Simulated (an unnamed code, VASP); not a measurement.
# What PBE and HSE06 cost for MgZnO2

The system is a crystal of composition MgZnO2. A run at the HSE06 level (4 atoms, 6×6×4 k mesh) finished in 2.1 min in the unnamed code, on 2 threads of an Intel Xeon Platinum 8259CL (Cascade Lake).

Cell: 4 atoms, space group P-4m2, edges of 3.240, 3.240 and 4.496 Å, angles of 90°, 11.80 Å³ per atom. Single points with forces, stress and bands on a path, run with the unnamed code. Settings: no spin polarisation. Each one ran with 2 threads of an Intel Xeon Platinum 8259CL (Cascade Lake).

| Method | Basis | k mesh | Gap (eV) | Pressure (GPa) | Largest force (eV/Å) | Wall time | Notes |
| --- | --- | --- | --- | --- | --- | --- | --- |
| PBE | PAW, 420 eV | 8×8×6 | 2.00 | 4.9 | 0.099 | 6.6 s |  |
| r²SCAN | PAW, 500 eV | 8×8×6 | 2.52 | 0.0 | 0.001 | 12 s |  |
| HSE06 | PAW, 420 eV | 6×6×4 | 3.70 | 0.8 | 0.052 | 2.1 min |  |
| PBE0 | PAW, 420 eV | 6×6×4 | 4.40 | 0.7 | 0.042 | 2.1 min | also fields on a grid |

No ratio to PBE is drawn for r²SCAN, HSE06 or PBE0, since the runs differ in settings.

The cell is the same as above. Single points with forces and stress, run with VASP 6.6.1. Settings: plane waves to 520 eV with PAW (Mg, O, Zn); no spin polarisation.

| Method | k mesh | Gap (eV) | Pressure (GPa) | Largest force (eV/Å) | Notes |
| --- | --- | --- | --- | --- | --- |
| PBEsol | 8×8×6 | 1.89 | 0.5 | 0.012 |  |
| r²SCAN | 6×6×4 | 2.51 | 0.3 | 0.087 | also fields on a grid |
| HSE06 | 4×4×4 | 3.67 | 1.3 | 0.129 |  |

Starting cell: 4 atoms, space group P-4m2, edges of 3.282, 3.282 and 4.547 Å, angles of 90°, 12.25 Å³ per atom. Relaxation of cell and atoms, run with the unnamed code. Settings: plane waves to 500 eV with PAW; an 8×8×6 k mesh; no spin polarisation. r²SCAN took 40 s on 2 threads of an Intel Xeon Platinum 8259CL (Cascade Lake). Result: relaxed volume 11.80 Å³/atom, gap 2.52 eV.

The HSE06 (unnamed code) run was launched with `dft run input.yaml --threads 2 --pin off --max-ram 2211MiB --backend cpu --events-out ev --progress --plain --runs-dir out`.

Each time is the wall time of a single run on a host shared with other jobs, which makes it rough. The times of the unnamed code are those of a development build of December 2026. Gaps are read on the k mesh, which can miss the band edges. Results belong to these settings; their convergence is not shown here.
